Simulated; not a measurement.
Timings for C4H3NOSe: r²SCAN, CCSD(T) and more

C4H3NOSe (SMILES O=Cc1cnc[se]1) has 10 atoms, and is taken here as neutral and with spin multiplicity 1. A run at the CCSD(T)/def2-SVP level (131 basis functions) finished in 6.9 s, on 4 threads of an Intel Xeon 6975P-C (Granite Rapids). Every run below took under ten seconds.

Neighbour distances include: C–Se 1.87 to 1.88 Å, C–O 1.21 Å, C–N 1.30 to 1.36 Å, C–C 1.38 to 1.46 Å. Single points, run with an electronic-structure code. Hardware for each run: 4 threads of an Intel Xeon 6975P-C (Granite Rapids).

Method   Basis                       Energy (hartree)  Correlation energy (hartree)  Wall time  Notes
MP2      def2-TZVPP (276 functions)  −2683.76783       −1.32364                      4.5 s      15 frozen orbitals
CCSD(T)  def2-SVP (131 functions)    −2682.97613       −1.15778                      6.9 s      15 frozen orbitals

No cost ratio is given, since the runs differ in settings.

Another geometry was used too. Neighbour distances include: C–Se 1.87 to 1.88 Å, C–O 1.20 Å, C–N 1.28 to 1.34 Å, C–C 1.38 to 1.45 Å. Single point, computed with an electronic-structure code. Settings: def2-SVP (131 functions); no search from other starts. r²SCAN-D4 took 0.80 s on 4 threads of an Intel Xeon 6975P-C (Granite Rapids). Result: energy −2685.06872 hartree.

The CCSD(T)/def2-SVP run was launched with:
    dft run input.yaml --threads 4 --pin off --max-ram 7830MiB --events-out events.jsonl --progress --plain --runs-dir runs

Each time is the wall time of a single run on a shared host, where other jobs can slow it. The times of the program are those of a development build of December 2026. Unless noted, its times include a search for a lower state from other starts. The results hold for the settings shown, and need not be converged.
